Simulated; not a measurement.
# C2H3BF at 2 levels of theory: results, times and hardware

C2H3BF (SMILES B[C][CH].[F]) has 7 atoms, and is taken here as neutral and with spin multiplicity 2. A run at the r²SCAN-D4/def2-SVP level (71 basis functions) needed 9.9 s, on 1 thread of an Arm Neoverse V1. Every run below took under a minute.

Neighbour distances: C–C 1.22 Å, B–C 1.48 Å, C–H 1.06 Å, B–H 1.17 Å. No bond of normal length joins C2H3B and F, which come within 2.11 Å. Single points, run with an electronic-structure code. Settings: unrestricted. Each run used 1 thread of an Arm Neoverse V1.
- r²SCAN-D4 (def2-SVP, 71 functions; no search from other starts): 9.9 s; energy −202.22948 hartree
- HF (STO-3G, 23 functions): 0.85 s; energy −198.80767 hartree

No ratio is drawn from the two times, since the runs differ in settings. ⟨S²⟩ of the unrestricted determinant reaches 0.91, against 0.75 for a pure spin state.

The r²SCAN-D4/def2-SVP run was launched with `dft run input.yaml --threads 1 --pin off --max-ram 2610MiB --events-out events.jsonl --progress --plain --runs-dir runs`.

Times are wall-clock times, each measured once on a host shared with other jobs, which makes it rough. The program was a development build of December 2026, and later builds may differ in speed. Unless noted, its times include a search for a lower state from other starts. Results belong to these settings; their convergence is not shown here.
